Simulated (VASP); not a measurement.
# What PBE and r²SCAN cost for Mg6VCd

The system is a crystal of composition Mg6VCd. A run at the r²SCAN-D4 level (8 atoms, 6×5×5 k mesh) finished in 16 min in VASP, with 4 MPI ranks on an Intel Xeon Platinum 8488C (Sapphire Rapids).

Cell: 8 atoms, space group Amm2, edges of 5.005, 6.267 and 6.267 Å, angles of 59.7°, 90° and 90°, 21.21 Å³ per atom. Single points with forces, stress and populations, run with VASP 6.6.1. Settings: a 6×5×5 k mesh; spin-polarised.

| Method | Basis | Gap (eV) | Pressure (GPa) | Largest force (eV/Å) | Net moment (μB) | Wall time | Hardware | Notes |
| --- | --- | --- | --- | --- | --- | --- | --- | --- |
| PBE | PAW (Cd, Mg, V_sv), 520 eV | none | 0.0 | 0.024 | 3.27 | 7.3 min | 1 MPI rank, Intel Xeon Platinum 8488C (Sapphire Rapids) |  |
| r²SCAN-D4 | PAW (Cd, Mg, V_sv), 660 eV | none | −2.0 | 0.096 | 0.09 | 16 min | 4 MPI ranks, Intel Xeon Platinum 8488C (Sapphire Rapids) | also fields on a grid |

No cost ratio is given, since the runs differ in hardware and settings. The time of r²SCAN-D4 includes a first step with PBE, which took 4.1 min. A busy host probably lengthened the run of r²SCAN-D4.

Each step of the r²SCAN-D4 run was launched with `mpirun -np 4 vasp_std > vasp.out`.

Each time is the wall time of a single run on a shared host, where other jobs can slow it. Results belong to these settings; their convergence is not shown here.
